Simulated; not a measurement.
# What PBE and r²SCAN cost for Ag2Cd

The system is a crystal of composition Ag2Cd. A run at the r²SCAN level (6 atoms, 8×8×8 k mesh) took 1.8 min, on 1 thread of an Arm Neoverse V1. Every run below took under five minutes.

Cell: 6 atoms, space group Fd-3m, edges of 5.559 Å, angles of 60°, 20.24 Å³ per atom. Single points with forces, stress, bands on a path, DOS, Bader charges, populations and fields on a grid, computed with an electronic-structure code. Settings: an 8×8×8 k mesh; no spin polarisation. Each run used 1 thread of an Arm Neoverse V1.
- PBE (plane waves to 420 eV with PAW): 66 s; no gap, pressure 0.0 GPa
- PBEsol (plane waves to 420 eV with PAW): 65 s; no gap, pressure −5.2 GPa
- r²SCAN (plane waves to 500 eV with PAW): 1.8 min; no gap, pressure −2.6 GPa

No ratio to PBE is drawn for r²SCAN, since the runs differ in settings.

The r²SCAN run was launched with `dft run input.yaml --threads 1 --pin off --max-ram 2048MiB --backend cpu --events-out ev --progress --plain --runs-dir out`.

Times are wall-clock times, each measured once on a shared host, where other jobs can slow it. The times of the program are those of a development build of December 2026. The results hold for the settings shown, and need not be converged.
